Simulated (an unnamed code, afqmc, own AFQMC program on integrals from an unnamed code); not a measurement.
# How long does CCSDT(Q) take for BNH?

BNH has 3 atoms, and is taken here with a charge of +1 and with spin multiplicity 5, which need not be its ground state. A run at the CCSDT(Q)/cc-pVTZ level (74 basis functions) finished in 4.1 s in the unnamed code, on one NVIDIA H100 GPU and 2 threads of an AMD EPYC 7R13 (Zen 3).

Neighbour distances: B–N 1.50 Å, B–H 1.21 Å. Single points, run with the unnamed code.

| Method | Basis | Energy (hartree) | Correlation energy (hartree) | Wall time | Hardware | Notes |
| --- | --- | --- | --- | --- | --- | --- |
| PBE | cc-pVTZ (74 functions) | −79.43493 | – | 0.94 s | 1 thread, AMD EPYC 7R13 (Zen 3) | unrestricted |
| r²SCAN | cc-pVTZ (74 functions) | −79.51135 | – | 1.5 s | 1 thread, AMD EPYC 7R13 (Zen 3) | unrestricted |
| HF | cc-pVTZ (74 functions) | −79.20483 | – | 0.22 s | 1 thread, AMD EPYC 7R13 (Zen 3) | unrestricted |
| B3LYP | cc-pVTZ (74 functions) | −79.54905 | – | 0.70 s | 1 thread, AMD EPYC 7R13 (Zen 3) | unrestricted |
| PBE0 | cc-pVTZ (74 functions) | −79.44862 | – | 0.82 s | 1 thread, AMD EPYC 7R13 (Zen 3) | unrestricted |
| ωB97M-V | cc-pVTZ (74 functions) | −79.51212 | – | 2.4 s | 1 thread, AMD EPYC 7R13 (Zen 3) | unrestricted |
| B2PLYP | cc-pVTZ (74 functions) | −79.48061 | – | 0.97 s | 1 thread, AMD EPYC 7R13 (Zen 3) | 2 frozen orbitals; unrestricted |
| RPA@PBE | cc-pVTZ (74 functions) | −79.51380 | −0.34686 | 0.88 s | 1 thread, AMD EPYC 7R13 (Zen 3) | 2 frozen orbitals; unrestricted |
| CCSD(T) | cc-pVTZ (74 functions) | −79.38212 | −0.17729 | 2.9 s | 1 thread, AMD EPYC 7R13 (Zen 3) | 2 frozen orbitals; unrestricted |
| CCSD(T) | def2-QZVPP (144 functions) | −79.39714 | −0.18647 | 3.7 s | 1 × NVIDIA H100 + 1 thread, AMD EPYC 7R13 (Zen 3) | 2 frozen orbitals; unrestricted |
| CCSDT | def2-SVP (33 functions) | −79.25859 | −0.14629 | 7.5 s | 1 thread, Arm Neoverse V1 | no frozen orbitals; unrestricted |
| CCSDT(Q) | cc-pVTZ (74 functions) | −79.38345 | −0.17862 | 4.1 s | 1 × NVIDIA H100 + 2 threads, AMD EPYC 7R13 (Zen 3) | 2 frozen orbitals; unrestricted |
| CCSDTQ | cc-pVDZ (33 functions) | −79.33073 | −0.14459 | 17 s | 1 × NVIDIA H100 + 1 thread, AMD EPYC 7R13 (Zen 3) | 2 frozen orbitals; unrestricted |
| full CI | 6-31G (20 functions) | −79.23922 | – | 13 s | 1 thread, Arm Neoverse V1 | 2 frozen orbitals; restricted open-shell |

No ratio to PBE/cc-pVTZ is drawn for the higher levels, because of different hardware or settings or searches for a lower state. CCSDT(Q)/cc-pVTZ lies 1.33 millihartree below CCSD(T)/cc-pVTZ.

The geometry is the same as above. Single point, computed with afqmc (an in-house AFQMC program). Settings: cc-pVDZ (33 functions); unrestricted; 8 correlated electrons; integrals made beforehand. AFQMC/HF (phaseless, with the HF trial state; statistical error 0.58 millihartree) result: energy −79.33233 hartree.

The CCSDT(Q)/cc-pVTZ run was launched with `dft run in.yaml --threads 2 --pin off --events-out ev --progress --plain --max-ram 16896MiB --backend cuda --devices 0, --max-vram 18GiB`.

Times are wall-clock times, each measured once on a shared host, where other jobs can slow it. Other jobs may have used the GPU too. The times of the unnamed code are those of a development build of December 2026. Unless noted, its times include a search for a lower state from other starts. Results belong to these settings; their convergence is not shown here.
